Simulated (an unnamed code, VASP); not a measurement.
# The cost of calculations on TlSbO2

The system is a crystal of composition TlSbO2. A run at the HSE06 level (8 atoms, 4×4×4 k mesh) took 53 s in the unnamed code, on one NVIDIA H100 GPU and 2 threads of an AMD EPYC 7R13 (Zen 3).

Cell: 8 atoms, space group I4_1/amd, edges of 6.504 Å, angles of 134.2°, 134.2° and 66.8°, 17.38 Å³ per atom. Single points with forces, stress and bands on a path, run with the unnamed code. Settings: no spin polarisation.

| Method | Basis | k mesh | Gap (eV) | Pressure (GPa) | Largest force (eV/Å) | Wall time | Hardware | Notes |
| --- | --- | --- | --- | --- | --- | --- | --- | --- |
| PBE | PAW, 420 eV | 8×8×8 | none | 2.7 | 0.175 | 13 s | 2 threads, AMD EPYC 7R13 (Zen 3) | also fields on a grid |
| r²SCAN | PAW, 500 eV | 8×8×8 | 0.12 | 0.0 | 0.011 | 18 s | 2 threads, AMD EPYC 7R13 (Zen 3) |  |
| HSE06 | PAW, 420 eV | 4×4×4 | 0.04 | −0.6 | 0.081 | 53 s | 1 × NVIDIA H100 + 2 threads, AMD EPYC 7R13 (Zen 3) | also fields on a grid |

No ratio to PBE is drawn for r²SCAN or HSE06, since the runs differ in hardware or settings.

Starting cell: 8 atoms, space group I4_1/amd, edges of 6.456 Å, angles of 134.4°, 134.4° and 66.4°, 16.88 Å³ per atom. Relaxation of cell and atoms, computed with VASP 6.6.1. Settings: plane waves to 600 eV with PAW (O, Sb, Tl_d); a 6×6×6 k mesh; no spin polarisation; r²SCAN+rVV10 with 1 MPI rank on an Intel Xeon (Emerald Rapids). Result: relaxed volume 17.01 Å³/atom, gap 0.21 eV.

r²SCAN+rVV10 includes a first step with PBE.

Each step of the r²SCAN+rVV10 run was launched with `mpirun -np 1 vasp_std > vasp.out`.

Times are wall-clock times, each measured once on a shared host, where other jobs can slow it. Other jobs may have used the GPU too. The unnamed code was a development build of December 2026, and later builds may differ in speed. Gaps are read on the k mesh, which can miss the band edges. Results belong to these settings; their convergence is not shown here.
